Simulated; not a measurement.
# Timings for SiH2SeF4: PBE, CCSD(T) and more

SiH2SeF4 has 8 atoms, and is taken here as neutral and with spin multiplicity 1. A run at the CCSD(T)/def2-TZVPP level (242 basis functions) finished in 3.4 min, on 8 threads of an Arm Neoverse V1. Every run below took under five minutes.

Neighbour distances: Si–F 1.56 to 1.57 Å, Se–H 1.47 Å. No bond of normal length joins SiF4 and H2Se, which come within 3.30 Å. The geometry need not be a minimum. Single points, run with an electronic-structure code. Hardware for each run: 8 threads of an Arm Neoverse V1.

| Method | Basis | Energy (hartree) | Correlation energy (hartree) | HOMO–LUMO gap (eV) | Wall time | Notes |
| --- | --- | --- | --- | --- | --- | --- |
| LDA | def2-TZVPP (242 functions) | −3084.97041 | – | – | 0.80 s |  |
| PBE-D4 | def2-TZVPP (242 functions) | −3091.20123 | – | – | 1.2 s |  |
| B97M-V | def2-TZVPP (242 functions) | −3091.43861 | – | – | 6.0 s |  |
| r²SCAN-D4 | def2-TZVPP (242 functions) | −3091.89866 | – | – | 2.6 s |  |
| HF | STO-3G (49 functions) | −3052.53920 | – | – | 0.15 s |  |
| B3LYP-D4 | def2-TZVPP (242 functions) | −3092.15888 | – | – | 1.8 s |  |
| PBE0-D4 | def2-TZVPP (242 functions) | −3091.30742 | – | 7.31 | 2.1 s |  |
| ωB97M-V | def2-TZVPP (242 functions) | −3091.84702 | – | – | 6.0 s |  |
| PBE-QIDH | def2-TZVPP (242 functions) | −3090.86665 | – | – | 3.6 s | 18 frozen orbitals |
| MP2 | def2-QZVPP (447 functions) | −3090.06561 | −1.80377 | – | 13 s | 18 frozen orbitals |
| RPA@PBE | def2-TZVPP (242 functions) | −3090.18974 | −2.08909 | – | 3.5 s | 18 frozen orbitals |
| CCSD(T) | def2-TZVPP (242 functions) | −3089.63129 | −1.44688 | – | 3.4 min | 18 frozen orbitals |

On like hardware and at like settings, PBE-QIDH/def2-TZVPP took about 3.0 times as long as PBE-D4/def2-TZVPP, RPA@PBE/def2-TZVPP about 2.9 times and CCSD(T)/def2-TZVPP about 170 times. No ratio to PBE-D4/def2-TZVPP is drawn for MP2/def2-QZVPP, since the runs differ in settings.

The CCSD(T)/def2-TZVPP run was launched with `dft run in.yaml --threads 8 --pin off --events-out ev --progress --plain --max-ram 19148MiB`.

Each time is the wall time of a single run on a shared host, where other jobs can slow it. The program was a development build of December 2026, and later builds may differ in speed. Unless noted, its times include a search for a lower state from other starts. Results belong to these settings; their convergence is not shown here.
